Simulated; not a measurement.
How long does CCSD(T) take for C2H4KNO?

C2H4KNO has 9 atoms, and is taken here as neutral and with spin multiplicity 1. A run at the CCSD(T)/pcseg-1 level (100 basis functions) needed 28 s, on 1 thread of an Intel Xeon at 2.5 GHz (Skylake/Cascade Lake).

Neighbour distances include: K–O 3.17 Å, K–C 2.74 Å, C–O 1.16 Å, C–N 1.19 Å. Single points, computed with an electronic-structure code. Each one ran with 1 thread of an Intel Xeon at 2.5 GHz (Skylake/Cascade Lake).

Method              Basis                       Energy (hartree)  Correlation energy (hartree)  Wall time  Notes
RPBE                pcseg-1 (100 functions)     −808.33645        –                             6.6 s
B3LYP               def2-TZVPD (223 functions)  −808.59393        –                             19 s
LC-ωPBE             def2-TZVPD (223 functions)  −808.28695        –                             20 s
r²SCANh-D3(BJ)-ATM  def2-TZVPD (223 functions)  −808.40972        –                             24 s
CCSD(T)             pcseg-1 (100 functions)     −807.15689        −0.80615                      28 s       9 frozen orbitals

No ratio to RPBE/pcseg-1 is drawn for the higher levels, since the runs differ in settings.

The CCSD(T)/pcseg-1 run was launched with:
    dft run run.yaml --threads 1 --pin off --max-ram 2610MiB --events-out events.jsonl --progress --plain --runs-dir runs

Times are wall-clock times, each measured once on a host shared with other jobs, which makes it rough. The program was a development build of December 2026, and later builds may differ in speed. Unless noted, its times include a search for a lower state from other starts. Results belong to these settings; their convergence is not shown here.
